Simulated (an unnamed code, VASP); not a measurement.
# Ga2SbP3 at 2 levels of theory: results, times and hardware

The system is a crystal of composition Ga2SbP3. A relaxation of cell and atoms at the r²SCAN+rVV10 level (6 atoms, 10×10×10 k mesh) took 7.1 min in the unnamed code, on 2 threads of an AMD EPYC 7R13 (Zen 3).

Starting cell: 6 atoms, space group Immm, edges of 8.562 Å, angles of 162.5°, 143.5° and 40.8°, 18.68 Å³ per atom. Relaxation of cell and atoms, computed with the unnamed code. Further output: fields on a grid. Settings: plane waves to 500 eV with PAW; a 10×10×10 k mesh; no spin polarisation. r²SCAN+rVV10 took 7.1 min on 2 threads of an AMD EPYC 7R13 (Zen 3). Result: relaxed volume 18.40 Å³/atom, no gap.

The cell is the same as at the start above. Single point with forces and stress, computed with VASP 6.6.1. Settings: plane waves to 500 eV with PAW (Ga_d, P, Sb); a 6×6×6 k mesh; no spin polarisation; PBEsol, with 1 MPI rank on an AMD EPYC (Zen 5). Result: no gap, pressure 0.2 GPa, largest force 0.008 eV/Å.

The r²SCAN+rVV10 run was launched with `dft run input.yaml --threads 2 --pin off --max-ram 29491MiB --backend cpu --events-out ev --progress --plain --runs-dir out`.

Each time is the wall time of a single run on a shared host, where other jobs can slow it. The unnamed code was a development build of December 2026, and later builds may differ in speed. The results hold for the settings shown, and need not be converged.
